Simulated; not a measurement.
# CH4BO2 at 2 levels of theory: results, times and hardware

CH4BO2 (SMILES CO[B+]O) has 8 atoms, and is taken here with a charge of +1 and with spin multiplicity 3, which need not be its ground state. A run at the PBE0/def2-TZVPD level (190 basis functions) needed 52 s, on 2 threads of an Arm Neoverse V1. Every run below took under a minute.

Neighbour distances: C–O 1.48 Å, B–O 1.24 to 1.27 Å, O–H 0.97 Å, C–H 1.09 Å. Single point, computed with an electronic-structure code. Settings: def2-TZVPD (190 functions); unrestricted. PBE0 took 52 s on 2 threads of an Arm Neoverse V1. Result: energy −215.13054 hartree.

Another geometry was used too. Neighbour distances: C–O 1.41 Å, B–O 1.21 to 1.24 Å, O–H 0.96 Å, C–H 1.09 Å. Single point, run with an electronic-structure code. Settings: def2-SVP (76 functions); unrestricted; no search from other starts. r²SCAN-D4 took 3.6 s on 2 threads of an Arm Neoverse V1. Result: energy −214.99935 hartree.

The PBE0/def2-TZVPD run was launched with `dft run input.yaml --threads 2 --pin off --max-ram 4350MiB --events-out events.jsonl --progress --plain --runs-dir runs`.

Times are wall-clock times, each measured once on a shared host, where other jobs can slow it. The times of the program are those of a development build of December 2026. Unless noted, its times include a search for a lower state from other starts. Results belong to these settings; their convergence is not shown here.
